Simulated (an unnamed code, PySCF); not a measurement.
# C5H8F at 4 levels of theory: results, times and hardware

C5H8F (SMILES C[C+](C)C=CF) has 14 atoms, and is taken here with a charge of +1 and with spin multiplicity 1. A run at the CCSD(T)/def2-SVP level (124 basis functions) needed 8.7 s in the unnamed code, on 2 threads of an Intel Xeon 6975P-C (Granite Rapids).

Neighbour distances: C–F 1.29 Å, C–C 1.37 to 1.48 Å, C–H 1.09 to 1.11 Å. Single points, run with the unnamed code. Hardware for each run: 2 threads of an Intel Xeon 6975P-C (Granite Rapids).
- MP2 (def2-TZVPP, 298 functions; 6 frozen orbitals): 6.0 s; energy −294.31198 hartree, correlation energy −1.04491 hartree
- CCSD(T) (def2-SVP, 124 functions; 6 frozen orbitals): 8.7 s; energy −293.85762 hartree, correlation energy −0.92957 hartree

No cost ratio is given, since the runs differ in settings.

Another geometry was used too. Neighbour distances: C–F 1.30 Å, C–C 1.35 to 1.46 Å, C–H 1.06 to 1.30 Å. TDDFT calculation with polarisability, run with PySCF 2.14.0 (with in-house routines). Settings: def2-SVPD (187 functions); density fitting; CAM-B3LYP (5 singlets and 2 triplets). Result: lowest singlet excitation 4.99 eV, HOMO–LUMO gap 7.70 eV.

Another geometry was used too. Neighbour distances: C–F 1.30 Å, C–C 1.36 to 1.46 Å, C–H 1.08 to 1.10 Å. Single point, computed with the unnamed code. Settings: def2-SVP (124 functions); no search from other starts. r²SCAN-D4 took 1.1 s on 2 threads of an Intel Xeon 6975P-C (Granite Rapids). Result: energy −294.49598 hartree.

The CCSD(T)/def2-SVP run was launched with `dft run input.yaml --threads 2 --pin off --max-ram 4350MiB --events-out events.jsonl --progress --plain --runs-dir runs`.

Times are wall-clock times, each measured once on a shared host, where other jobs can slow it. The unnamed code was a development build of December 2026, and later builds may differ in speed. Unless noted, its times include a search for a lower state from other starts. Results belong to these settings; their convergence is not shown here.
